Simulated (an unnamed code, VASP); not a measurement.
# The cost of calculations on Si24CHO47

The system is a supercell of composition Si24CHO47 with a charge of −1 per cell. A run at the HSE06 level (73 atoms, 1×1×1 k mesh) took 57 s in the unnamed code, on 8 threads of an Arm Neoverse V2, building on an earlier run.

Cell: 73 atoms, edges of 10.042, 10.042 and 11.019 Å, angles of 90°, 90° and 120°, 13.18 Å³ per atom. Single points with forces, computed with the unnamed code. Settings: a 1×1×1 k mesh; no spin polarisation. Each one ran with 8 threads of an Arm Neoverse V2.
- PBE (plane waves to 420 eV with PAW (an earlier set); started from an earlier run): 3.6 s; gap 2.22 eV, largest force 0.028 eV/Å
- r²SCAN (plane waves to 500 eV with PAW (an earlier set)): 9.8 s; gap 2.64 eV, largest force 0.331 eV/Å
- HSE06 (plane waves to 420 eV with PAW (an earlier set); started from an earlier run; also populations and analysis of states): 57 s; gap 3.47 eV, largest force 0.423 eV/Å

No ratio to PBE is drawn for r²SCAN or HSE06, since the runs differ in settings. From PBE to HSE06 the gap goes from 2.22 to 3.47 eV.

The cell is the same as above. Single points with forces and stress, computed with VASP 6.6.1. Settings: plane waves to 520 eV with PAW (C, H, O, Si); a 1×1×1 k mesh; no spin polarisation.
- PBE: largest force 0.048 eV/Å
- HSE06 (PRECFOCK = Fast): largest force 0.435 eV/Å

The HSE06 (unnamed code) run was launched with `dft run input.yaml --threads 8 --pin off --max-ram 18841MiB --backend cpu --events-out ev --progress --plain --runs-dir out`.

Each time is the wall time of a single run on a host shared with other jobs, which makes it rough. The unnamed code was a development build of December 2026, and later builds may differ in speed. Gaps lie between the cell's highest filled and lowest empty level on the k mesh. The 1×1×1 mesh is coarse, and a denser one would cost more. Results belong to these settings; their convergence is not shown here.
